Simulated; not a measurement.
# B2H4SO at 2 levels of theory: results, times and hardware

B2H4SO has 8 atoms, and is taken here with a charge of +1 and with spin multiplicity 2. A run at the B2PLYP/x2c-TZVPPall level (191 basis functions) finished in 34 s, on 2 threads of an Arm Neoverse V2. Every run below took under a minute.

Neighbour distances include: B–S 1.78 Å, B–O 1.35 Å, B–B 1.69 Å, S–H 1.40 Å. The geometry need not be a minimum. Single point with forces, computed with an electronic-structure code. Settings: x2c-TZVPPall (191 functions); unrestricted. B2PLYP (8 frozen orbitals) took 34 s on 2 threads of an Arm Neoverse V2. Result: energy −526.17734 hartree.

Another geometry was used too. Neighbour distances include: B–S 1.65 Å, B–O 1.80 Å, B–B 1.21 Å, S–H 1.50 Å. The geometry need not be a minimum. Single point with forces, computed with an electronic-structure code. Settings: cc-pVTZ-DK (180 functions); unrestricted. BLYP took 11 s on 2 threads of an Arm Neoverse V2. Result: energy −526.10102 hartree.

The B2PLYP/x2c-TZVPPall run was launched with `dft run in.yaml --threads 2 --pin off --events-out ev --progress --plain --max-ram 4352MiB`.

Each time is the wall time of a single run on a shared host, where other jobs can slow it. The times of the program are those of a development build of December 2026. Unless noted, its times include a search for a lower state from other starts. Results belong to these settings; their convergence is not shown here.
